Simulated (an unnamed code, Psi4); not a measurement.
# SiH3S3F at 13 levels of theory: results, times and hardware

SiH3S3F (SMILES F[Si](S)(S)S) has 8 atoms, and is taken here as neutral and with spin multiplicity 1. A run at the CCSD(T)/def2-TZVPP level (241 basis functions) took 1.8 min in the unnamed code, on 4 threads of an Arm Neoverse V2.

Neighbour distances: Si–S 2.11 Å, Si–F 1.59 Å, S–H 1.35 Å. Single points, computed with the unnamed code. Each one ran with 4 threads of an Arm Neoverse V2.

| Method | Basis | Energy (hartree) | Correlation energy (hartree) | HOMO–LUMO gap (eV) | Dipole (D) | Wall time | Notes |
| --- | --- | --- | --- | --- | --- | --- | --- |
| LDA | def2-TZVPP (241 functions) | −1580.07385 | – | 5.70 | – | 1.2 s |  |
| BLYP-D4 | def2-TZVPP (241 functions) | −1585.97984 | – | 5.68 | – | 2.0 s |  |
| B97M-V | def2-TZVPP (241 functions) | −1585.57150 | – | 6.39 | – | 9.0 s |  |
| r²SCAN-D4 | def2-TZVPP (241 functions) | −1585.84038 | – | 6.38 | 0.60 | 4.9 s | also forces |
| HSE06-D4 | def2-TZVPP (241 functions) | −1585.32578 | – | 7.19 | – | 3.8 s |  |
| PBE0-D4 | def2-TZVPP (241 functions) | −1585.35880 | – | 7.98 | – | 3.4 s |  |
| r²SCANh-D4 | def2-TZVPP (241 functions) | −1585.82787 | – | 7.18 | – | 6.0 s |  |
| PBE-QIDH | def2-TZVPP (241 functions) | −1584.99975 | – | – | – | 5.5 s | 21 frozen orbitals |
| MP2 | def2-QZVPP (427 functions) | −1584.00461 | −0.97910 | – | – | 16 s | 21 frozen orbitals |
| RPA@PBE | def2-TZVPP (241 functions) | −1584.37812 | −1.47045 | – | – | 4.3 s | 21 frozen orbitals |
| CCSD(T) | def2-TZVPP (241 functions) | −1583.96942 | −0.99139 | – | – | 1.8 min | 21 frozen orbitals |

With matching settings and hardware, PBE-QIDH/def2-TZVPP took about 4.6 times as long as LDA/def2-TZVPP, RPA@PBE/def2-TZVPP about 3.5 times and CCSD(T)/def2-TZVPP about 91 times. No ratio to LDA/def2-TZVPP is drawn for r²SCAN-D4/def2-TZVPP or MP2/def2-QZVPP, since the runs differ in settings.

Another geometry was used too. Neighbour distances: Si–S 2.11 Å, Si–F 1.60 Å, S–H 1.35 Å. Single points, run with Psi4 1.11. Settings: density fitting. Each run used 2 threads of an Intel Xeon Platinum 8488C (Sapphire Rapids).

| Method | Basis | Energy (hartree) | Correlation energy (hartree) | HOMO–LUMO gap (eV) | Dipole (D) | Notes |
| --- | --- | --- | --- | --- | --- | --- |
| PBE-D4 | def2-TZVPP (241 functions) | −1585.23428 | – | 5.76 | 0.53 |  |
| r²SCAN-D4 | def2-TZVPP (241 functions) | −1585.84050 | – | 6.38 | 0.60 |  |
| ωB97M-V | def2-TZVPP (241 functions) | −1585.87605 | – | 12.06 | 0.50 |  |
| MP2 | def2-QZVPP (427 functions) | −1584.00397 | −0.97871 | – | – | 21 frozen orbitals; density fitting for correlation |
| CCSD(T) | def2-TZVPP (241 functions) | −1583.97049 | −0.99265 | – | – | 21 frozen orbitals; density fitting for correlation |

No ratio to PBE-D4/def2-TZVPP is drawn for the higher levels, since the runs differ in settings.

The CCSD(T)/def2-TZVPP (unnamed code) run was launched with `dft run in.yaml --threads 4 --pin off --events-out ev --progress --plain --max-ram 10444MiB`.

Times are wall-clock times, each measured once on a host shared with other jobs, which makes it rough. The unnamed code was a development build of December 2026, and later builds may differ in speed. Unless noted, its times include a search for a lower state from other starts. The results hold for the settings shown, and need not be converged.
